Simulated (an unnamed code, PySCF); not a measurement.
# Timings for C7H11N: BLYP, CCSD(T) and more

C7H11N (SMILES N#CC1CCCCC1) has 19 atoms, and is taken here as neutral and with spin multiplicity 1. A run at the CCSD(T)/def2-TZVPP level (402 basis functions) finished in 16 s in the unnamed code, on one NVIDIA H100 GPU and 2 threads of an AMD EPYC 7R13 (Zen 3).

Neighbour distances: C–N 1.15 Å, C–C 1.46 to 1.54 Å, C–H 1.09 to 1.10 Å. Single points, run with the unnamed code. Each run used one NVIDIA H100 GPU and 2 threads of an AMD EPYC 7R13 (Zen 3).

| Method | Basis | Energy (hartree) | Correlation energy (hartree) | HOMO–LUMO gap (eV) | Dipole (D) | Wall time | Notes |
| --- | --- | --- | --- | --- | --- | --- | --- |
| BLYP-D4 | def2-TZVPP (402 functions) | −328.11247 | – | 7.11 | – | 2.5 s |  |
| revPBE-D4 | def2-TZVPP (402 functions) | −328.19363 | – | 7.18 | – | 2.6 s |  |
| B97M-V | def2-TZVPP (402 functions) | −328.24511 | – | 7.71 | – | 3.5 s |  |
| r²SCAN-D4 | def2-TZVPP (402 functions) | −328.04478 | – | 7.80 | 4.13 | 3.3 s | also forces |
| HF | aug-cc-pVTZ (621 functions) | −326.05082 | – | – | 4.34 | 18 s | also forces |
| BHLYP-D4 | def2-TZVPP (402 functions) | −328.05405 | – | 11.31 | – | 2.2 s |  |
| HSE06-D4 | def2-TZVPP (402 functions) | −327.83581 | – | 8.60 | – | 3.1 s |  |
| PBE0-D4 | def2-TZVPP (402 functions) | −327.85656 | – | 9.38 | – | 3.2 s |  |
| PBE-QIDH | def2-TZVPP (402 functions) | −327.79978 | – | – | – | 4.6 s | 8 frozen orbitals |
| MP2 | def2-QZVPP (786 functions) | −327.51937 | −1.44732 | – | – | 6.0 s | 8 frozen orbitals |
| RPA@PBE | def2-TZVPP (402 functions) | −328.19476 | −2.21038 | – | – | 2.9 s | 8 frozen orbitals |
| CCSD(T) | def2-TZVPP (402 functions) | −327.53700 | −1.47897 | – | – | 16 s | 8 frozen orbitals |

No ratio to BLYP-D4/def2-TZVPP is drawn for the higher levels, because of different settings or a GPU on a shared host.

Another geometry was used too. Neighbour distances: C–N 1.16 Å, C–C 1.46 to 1.54 Å, C–H 1.10 to 1.11 Å. Single points, computed with PySCF 2.14.0 (with in-house routines). Settings: def2-TZVP (314 functions); density fitting. Hardware for each run: 1 thread of an Arm Neoverse V2.

| Method | Energy (hartree) | HOMO–LUMO gap (eV) | Dipole (D) |
| --- | --- | --- | --- |
| BLYP | −328.07060 | 7.21 | 4.46 |
| TPSS | −328.28982 | 7.54 | 4.48 |
| HSE06 | −327.86546 | 8.69 | 4.55 |

The CCSD(T)/def2-TZVPP run was launched with `dft run in.yaml --threads 2 --pin off --events-out ev --progress --plain --max-ram 22528MiB --backend cuda --devices 0, --max-vram 18GiB`.

Each time is the wall time of a single run on a host shared with other jobs, which makes it rough. Other jobs may have used the GPU too. The times of the unnamed code are those of a development build of December 2026. Unless noted, its times include a search for a lower state from other starts. The results hold for the settings shown, and need not be converged.
